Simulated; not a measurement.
# The cost of calculations on CH4AlFO

CH4AlFO (SMILES [CH3][Al]([OH])[F]) has 8 atoms, and is taken here as neutral and with spin multiplicity 3, which need not be its ground state. A run at the PBE0/def2-TZVPD level (196 basis functions) finished in 29 s, on 2 threads of an Arm Neoverse V1. Every run below took under a minute.

Neighbour distances include: Al–F 1.68 Å, Al–O 1.70 Å, Al–C 1.93 Å, O–H 0.96 Å. Single point, computed with an electronic-structure code. Settings: def2-TZVPD (196 functions); unrestricted. PBE0 took 29 s on 2 threads of an Arm Neoverse V1. Result: energy −457.67698 hartree.

Another geometry was used too. Neighbour distances include: Al–F 1.66 Å, Al–O 1.64 Å, Al–C 1.98 Å, O–H 0.95 Å. Single point, run with an electronic-structure code. Settings: def2-SVP (80 functions); unrestricted; no search from other starts. r²SCAN-D4 took 2.4 s on 2 threads of an Arm Neoverse V1. Result: energy −457.53180 hartree.

The PBE0/def2-TZVPD run was launched with `dft run input.yaml --threads 2 --pin off --max-ram 4350MiB --events-out events.jsonl --progress --plain --runs-dir runs`.

Times are wall-clock times, each measured once on a host shared with other jobs, which makes it rough. The times of the program are those of a development build of December 2026. Unless noted, its times include a search for a lower state from other starts. Results belong to these settings; their convergence is not shown here.
